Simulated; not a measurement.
The cost of calculations on CH2GaO

CH2GaO has 5 atoms, and is taken here as neutral and with spin multiplicity 2. A run at the CCSD(T)/def2-TZVPP level (138 basis functions) took 95 s, on 2 threads of an Arm Neoverse V1. Every run below took under five minutes.

Neighbour distances: Ga–O 1.64 Å, Ga–C 1.88 Å, C–H 1.08 Å. Single points, run with an electronic-structure code. Settings: def2-TZVPP (138 functions); unrestricted. Each one ran with 2 threads of an Arm Neoverse V1.

Method     Energy (hartree)  Correlation energy (hartree)  Wall time  Notes
PBE-D4     −2038.93873       –                             3.2 s
r²SCAN-D4  −2039.28606       –                             5.5 s
B3LYP-D4   −2039.40759       –                             3.2 s
PBE0-D4    −2038.96724       –                             3.3 s
ωB97M-V    −2039.19978       –                             11 s
CCSD(T)    −2037.74787       −0.64499                      95 s       11 frozen orbitals

No ratio to PBE-D4 is drawn for the higher levels, because of different settings or searches for a lower state.

The CCSD(T) run was launched with:
    dft run in.yaml --threads 2 --pin off --events-out ev --progress --plain --max-ram 4352MiB

Each time is the wall time of a single run on a shared host, where other jobs can slow it. The program was a development build of December 2026, and later builds may differ in speed. Unless noted, its times include a search for a lower state from other starts. The results hold for the settings shown, and need not be converged.
